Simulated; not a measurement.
# Timings for CH6F2Si2: r²SCAN and PBE0

CH6F2Si2 (SMILES F[SiH](F)C[SiH3]) has 11 atoms, and is taken here as neutral and with spin multiplicity 3, which need not be its ground state. A run at the PBE0/def2-TZVPD level (257 basis functions) took 77 s, on 2 threads of an Arm Neoverse V2.

Neighbour distances: Si–F 1.61 Å, Si–C 1.86 to 1.90 Å, Si–H 1.48 to 1.49 Å, C–H 1.10 Å. Single point, computed with an electronic-structure code. Settings: def2-TZVPD (257 functions); unrestricted. PBE0 took 77 s on 2 threads of an Arm Neoverse V2. Result: energy −819.89107 hartree.

Another geometry was used too. Neighbour distances: Si–F 1.60 Å, Si–C 1.88 to 1.91 Å, Si–H 1.44 to 1.47 Å, C–H 1.09 Å. Single point, run with an electronic-structure code. Settings: def2-SVP (108 functions); unrestricted; no search from other starts. r²SCAN-D4 took 6.9 s on 2 threads of an Arm Neoverse V2. Result: energy −819.69790 hartree.

The PBE0/def2-TZVPD run was launched with `dft run input.yaml --threads 2 --pin off --max-ram 4350MiB --events-out events.jsonl --progress --plain --runs-dir runs`.

Times are wall-clock times, each measured once on a host shared with other jobs, which makes it rough. The program was a development build of December 2026, and later builds may differ in speed. Unless noted, its times include a search for a lower state from other starts. The results hold for the settings shown, and need not be converged.
